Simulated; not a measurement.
# Timings for C2H7BZn: PBE, CCSD(T) and more

C2H7BZn has 11 atoms, and is taken here as neutral and with spin multiplicity 1. A run at the CCSD(T)/def2-TZVPP level (255 basis functions) took 86 s, on 4 threads of an Intel Xeon Platinum 8488C (Sapphire Rapids). Every run below took under five minutes.

Neighbour distances include: Zn–C 1.94 to 2.00 Å, Zn–B 2.55 Å, B–C 1.50 Å, C–H 1.09 Å. Single points, run with an electronic-structure code. Hardware for each run: 4 threads of an Intel Xeon Platinum 8488C (Sapphire Rapids).

| Method | Basis | Energy (hartree) | Correlation energy (hartree) | HOMO–LUMO gap (eV) | Dipole (D) | Wall time | Notes |
| --- | --- | --- | --- | --- | --- | --- | --- |
| PBE-D4 | def2-TZVPP (255 functions) | −1884.26737 | – | 4.45 | 2.09 | 2.5 s | also forces |
| r²SCAN-D4 | def2-TZVPP (255 functions) | −1884.60994 | – | 4.92 | 2.03 | 4.0 s | also forces |
| PBE0-D4 | def2-TZVPP (255 functions) | −1884.30872 | – | 6.36 | – | 2.3 s |  |
| ωB97M-V | def2-TZVPP (255 functions) | −1884.52477 | – | 10.16 | 1.95 | 9.0 s | also forces |
| ωB97X-V | def2-TZVPP (255 functions) | −1884.49462 | – | 10.54 | – | 7.0 s |  |
| B2PLYP | def2-TZVPP (255 functions) | −1884.30544 | – | – | – | 4.1 s | 12 frozen orbitals |
| MP2 | def2-QZVPP (481 functions) | −1883.40495 | −1.04664 | – | – | 15 s | 12 frozen orbitals |
| CCSD(T) | def2-TZVPP (255 functions) | −1883.31900 | −1.00715 | – | – | 86 s | 12 frozen orbitals |

On like hardware and at like settings, r²SCAN-D4/def2-TZVPP took about 1.6 times as long as PBE-D4/def2-TZVPP, and ωB97M-V/def2-TZVPP about 3.6 times. No ratio to PBE-D4/def2-TZVPP is drawn for the other higher levels, since the runs differ in settings.

The CCSD(T)/def2-TZVPP run was launched with `dft run in.yaml --threads 4 --pin off --events-out ev --progress --plain --max-ram 10444MiB`.

Each time is the wall time of a single run on a host shared with other jobs, which makes it rough. The times of the program are those of a development build of December 2026. Unless noted, its times include a search for a lower state from other starts. Results belong to these settings; their convergence is not shown here.
